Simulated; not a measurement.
# C3H7FO: results and run times by method

C3H7FO (SMILES COCCF) has 12 atoms, and is taken here as neutral and with spin multiplicity 1. A run at the CCSD(T)/def2-TZVPP level (253 basis functions) took 2.7 min, on 4 threads of an Arm Neoverse V1. Every run below took under five minutes.

Neighbour distances: C–F 1.39 Å, C–O 1.40 to 1.41 Å, C–C 1.51 Å, C–H 1.09 to 1.10 Å. Single points, computed with an electronic-structure code. Each run used 4 threads of an Arm Neoverse V1.

| Method | Basis | Energy (hartree) | Correlation energy (hartree) | HOMO–LUMO gap (eV) | Dipole (D) | Wall time | Notes |
| --- | --- | --- | --- | --- | --- | --- | --- |
| LDA | def2-TZVPP (253 functions) | −291.40229 | – | 6.48 | – | 1.1 s |  |
| revPBE-D4 | def2-TZVPP (253 functions) | −293.62219 | – | 6.58 | – | 1.8 s |  |
| B97M-V | def2-TZVPP (253 functions) | −293.63622 | – | 7.23 | – | 8.0 s |  |
| r²SCAN-D4 | def2-TZVPP (253 functions) | −293.54285 | – | 7.58 | 0.99 | 4.1 s | also forces |
| HSE06-D4 | def2-TZVPP (253 functions) | −293.36422 | – | 8.22 | – | 2.6 s |  |
| LC-ωPBE | def2-TZVPP (253 functions) | −293.52842 | – | 13.85 | – | 2.2 s |  |
| PBE0-D4 | def2-TZVPP (253 functions) | −293.37937 | – | 9.00 | – | 2.3 s |  |
| PBE-QIDH | def2-TZVPP (253 functions) | −293.33528 | – | – | – | 4.5 s | 5 frozen orbitals |
| MP2 | def2-QZVPP (495 functions) | −293.17365 | −1.08201 | – | – | 22 s | 5 frozen orbitals |
| RPA@PBE | def2-TZVPP (253 functions) | −293.63331 | −1.61142 | – | – | 4.7 s | 5 frozen orbitals |
| CCSD(T) | def2-TZVPP (253 functions) | −293.15732 | −1.07922 | – | – | 2.7 min | 5 frozen orbitals |

With matching settings and hardware, PBE-QIDH/def2-TZVPP took about 4.1 times as long as LDA/def2-TZVPP, RPA@PBE/def2-TZVPP about 4.3 times and CCSD(T)/def2-TZVPP about 150 times. No ratio to LDA/def2-TZVPP is drawn for r²SCAN-D4/def2-TZVPP or MP2/def2-QZVPP, since the runs differ in settings.

The CCSD(T)/def2-TZVPP run was launched with `dft run in.yaml --threads 4 --pin off --events-out ev --progress --plain --max-ram 10444MiB`.

Each time is the wall time of a single run on a shared host, where other jobs can slow it. The times of the program are those of a development build of December 2026. Unless noted, its times include a search for a lower state from other starts. Results belong to these settings; their convergence is not shown here.
